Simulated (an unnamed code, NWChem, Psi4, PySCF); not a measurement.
# C2H7N at 15 levels of theory: results, times and hardware

C2H7N (SMILES CNC) has 10 atoms, and is taken here as neutral and with spin multiplicity 3, which need not be its ground state. A run at the CCSD(T)/cc-pVDZ level (77 basis functions) took 45 s in the unnamed code, on 1 thread of an Arm Neoverse V1. Every run below took under five minutes.

Neighbour distances: C–N 1.44 Å, N–H 1.01 Å, C–H 1.09 to 1.10 Å. Single points, computed with the unnamed code. Settings: cc-pVDZ (77 functions); unrestricted. Each one ran with 1 thread of an Arm Neoverse V1.

| Method | Energy (hartree) | Correlation energy (hartree) | Wall time | Notes |
| --- | --- | --- | --- | --- |
| PBE | −134.75385 | – | 8.7 s |  |
| SVWN5 | −133.71114 | – | 4.5 s |  |
| r²SCAN | −134.85308 | – | 16 s |  |
| HF | −134.02763 | – | 2.3 s |  |
| B3LYP | −134.93798 | – | 14 s |  |
| HSE06 | −134.76282 | – | 15 s |  |
| ωB97M-V | −134.83684 | – | 1.9 min |  |
| B2PLYP | −134.76823 | – | 13 s | 3 frozen orbitals |
| MP2 | −134.46805 | −0.44041 | 2.4 s | 3 frozen orbitals |
| RPA@PBE | −134.76714 | −0.78381 | 15 s | 3 frozen orbitals |
| CCSD(T) | −134.53438 | −0.50675 | 45 s | 3 frozen orbitals |

No ratio to PBE is drawn for the higher levels, because of different settings or searches for a lower state. MP2 gives 87 % of the correlation energy of CCSD(T).

The geometry is the same as above. Single points, computed with Psi4 1.11. Settings: cc-pVDZ (77 functions); unrestricted.

| Method | Energy (hartree) | Correlation energy (hartree) | Dipole (D) | Hardware | Notes |
| --- | --- | --- | --- | --- | --- |
| PBE | −134.75385 | – | 2.12 | 1 thread, Intel Xeon Platinum 8488C (Sapphire Rapids) | also forces |
| r²SCAN | −134.85309 | – | 2.81 | 1 thread, Intel Xeon Platinum 8488C (Sapphire Rapids) |  |
| HF | −134.02763 | – | 4.52 | 1 thread, Intel Xeon Platinum 8259CL (Cascade Lake) | also forces |
| PBE0 | −134.77047 | – | 2.72 | 1 thread, Intel Xeon Platinum 8488C (Sapphire Rapids) |  |
| DSD-PBEP86 | −134.62279 | – | – | 1 thread, AMD EPYC 7571 | 3 frozen orbitals; density fitting for correlation |
| MP2 | −134.46805 | −0.44041 | – | 1 thread, Intel Xeon Platinum 8259CL (Cascade Lake) | 3 frozen orbitals |
| MP3 | −134.50894 | −0.48131 | – | 1 thread, AMD EPYC 7571 | 3 frozen orbitals |
| CCSD(T) | −134.53438 | −0.50675 | – | 1 thread, Intel Xeon Platinum 8259CL (Cascade Lake) | 3 frozen orbitals |

MP2 gives 87 % of the correlation energy of CCSD(T). The T1 diagnostic reaches 0.052, so coupled cluster is less dependable here than usual.

The geometry is the same as above. Single points, computed with NWChem 7.3.0. Settings: cc-pVDZ (77 functions); unrestricted.

| Method | Energy (hartree) | Correlation energy (hartree) | Dipole (D) | Hardware | Notes |
| --- | --- | --- | --- | --- | --- |
| PBE | −134.75385 | – | 2.12 | 1 thread, Intel Xeon Platinum 8488C (Sapphire Rapids) |  |
| r²SCAN | −134.85309 | – | 2.81 | 1 thread, AMD EPYC 7R13 (Zen 3) |  |
| HF | −134.02763 | – | – | 1 thread, Intel Xeon 6975P-C (Granite Rapids) |  |
| B3LYP | −134.93798 | – | 2.28 | 1 thread, AMD EPYC 7R13 (Zen 3) |  |
| B2PLYP | −134.76823 | – | – | 1 thread, AMD EPYC 7R13 (Zen 3) | 3 frozen orbitals |
| MP2 | −134.46805 | −0.44041 | – | 1 thread, Intel Xeon 6975P-C (Granite Rapids) | 3 frozen orbitals |
| MP3 | −134.50894 | −0.48131 | – | 1 thread, AMD EPYC 9R14 (Zen 4) | 3 frozen orbitals |
| CCSD | −134.52000 | −0.49236 | – | 1 thread, Intel Xeon Platinum 8488C (Sapphire Rapids) | 3 frozen orbitals |

MP2 gives 89 % of the correlation energy of CCSD.

The geometry is the same as above. Single points, computed with PySCF 2.14.0. Settings: cc-pVDZ (77 functions); unrestricted. Hardware for each run: 1 thread of an Arm Neoverse V1.

| Method | Energy (hartree) | Correlation energy (hartree) | Dipole (D) | Notes |
| --- | --- | --- | --- | --- |
| PBE | −134.75385 | – | 2.12 |  |
| r²SCAN | −134.85308 | – | 2.81 |  |
| PBE0 | −134.77047 | – | 2.72 |  |
| B2PLYP | −134.76823 | – | – | 3 frozen orbitals |
| CCSD(T) | −134.53438 | −0.50675 | – | 3 frozen orbitals |

The CCSD(T) (unnamed code) run was launched with `dft run run.yaml --threads 1 --pin off --max-ram 3480MiB --events-out events.jsonl --progress --plain --runs-dir runs`.

Times are wall-clock times, each measured once on a shared host, where other jobs can slow it. The unnamed code was a development build of December 2026, and later builds may differ in speed. Unless noted, its times include a search for a lower state from other starts. The results hold for the settings shown, and need not be converged.
